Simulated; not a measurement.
# The cost of calculations on C3H8BF2N

C3H8BF2N (SMILES CC(C)NB(F)F) has 15 atoms, and is taken here as neutral and with spin multiplicity 3, which need not be its ground state. A run at the revPBE0-D3(BJ)-ATM/aug-pcseg-2 level (506 basis functions) needed 95 s, on 4 threads of an Intel Xeon Platinum 8488C (Sapphire Rapids).

Neighbour distances include: B–F 1.33 Å, C–N 1.45 Å, C–C 1.52 Å, B–N 1.39 Å. Single points, run with an electronic-structure code. Settings: unrestricted. Hardware for each run: 4 threads of an Intel Xeon Platinum 8488C (Sapphire Rapids).
- HSE06-D3(BJ) (6-31++G**, 174 functions): 9.5 s; energy −397.94573 hartree
- revPBE0-D3(BJ)-ATM (aug-pcseg-2, 506 functions; also forces): 95 s; energy −398.36429 hartree, dipole 5.32 D
- ωB97 (6-31G, 79 functions; also forces): 6.5 s; energy −398.13390 hartree, dipole 8.32 D

No ratio to HSE06-D3(BJ)/6-31++G** is drawn for revPBE0-D3(BJ)-ATM/aug-pcseg-2 or ωB97/6-31G, since the runs differ in settings.

The revPBE0-D3(BJ)-ATM/aug-pcseg-2 run was launched with `dft run in.yaml --threads 4 --pin off --events-out ev --progress --plain --max-ram 11315MiB`.

Each time is the wall time of a single run on a host shared with other jobs, which makes it rough. The program was a development build of December 2026, and later builds may differ in speed. Unless noted, its times include a search for a lower state from other starts. The results hold for the settings shown, and need not be converged.
